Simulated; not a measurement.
# How long does CCSD(T) take for C3H7FSi?

C3H7FSi (SMILES CC(C)[Si]F) has 12 atoms, and is taken here as neutral and with spin multiplicity 1. A run at the CCSD(T)/def2-TZVPP level (264 basis functions) needed 2.9 min, on 4 threads of an Arm Neoverse V2. Every run below took under five minutes.

Neighbour distances: Si–F 1.62 Å, Si–C 1.90 Å, C–C 1.52 to 1.53 Å, C–H 1.09 to 1.10 Å. Single points, run with an electronic-structure code. Each run used 4 threads of an Arm Neoverse V2.

| Method | Basis | Energy (hartree) | Correlation energy (hartree) | HOMO–LUMO gap (eV) | Dipole (D) | Wall time | Notes |
| --- | --- | --- | --- | --- | --- | --- | --- |
| LDA | def2-TZVPP (264 functions) | −505.06335 | – | 2.22 | – | 2.1 s |  |
| revPBE-D4 | def2-TZVPP (264 functions) | −507.87886 | – | 2.35 | – | 2.9 s |  |
| B97M-V | def2-TZVPP (264 functions) | −507.87751 | – | 2.72 | – | 8.5 s |  |
| r²SCAN-D4 | def2-TZVPP (264 functions) | −507.83889 | – | 2.61 | 1.72 | 5.0 s | also forces |
| HSE06-D4 | def2-TZVPP (264 functions) | −507.60592 | – | 3.48 | – | 3.3 s |  |
| PBE0-D4 | def2-TZVPP (264 functions) | −507.62460 | – | 4.25 | – | 3.0 s |  |
| r²SCAN0-D4 | def2-TZVPP (264 functions) | −507.81304 | – | 4.44 | – | 5.5 s |  |
| PBE-QIDH | def2-TZVPP (264 functions) | −507.50325 | – | – | – | 7.5 s | 9 frozen orbitals |
| MP2 | def2-QZVPP (508 functions) | −507.13004 | −0.94486 | – | – | 32 s | 9 frozen orbitals |
| RPA@PBE | def2-TZVPP (264 functions) | −507.56278 | −1.45312 | – | – | 7.0 s | 9 frozen orbitals |
| CCSD(T) | def2-TZVPP (264 functions) | −507.12638 | −0.96050 | – | – | 2.9 min | 9 frozen orbitals |

At the same numerical settings on the same kind of machine, PBE-QIDH/def2-TZVPP took about 3.6 times as long as LDA/def2-TZVPP, RPA@PBE/def2-TZVPP about 3.4 times and CCSD(T)/def2-TZVPP about 84 times. No ratio to LDA/def2-TZVPP is drawn for r²SCAN-D4/def2-TZVPP or MP2/def2-QZVPP, since the runs differ in settings.

The CCSD(T)/def2-TZVPP run was launched with `dft run in.yaml --threads 4 --pin off --events-out ev --progress --plain --max-ram 10444MiB`.

Times are wall-clock times, each measured once on a host shared with other jobs, which makes it rough. The program was a development build of December 2026, and later builds may differ in speed. Unless noted, its times include a search for a lower state from other starts. The results hold for the settings shown, and need not be converged.
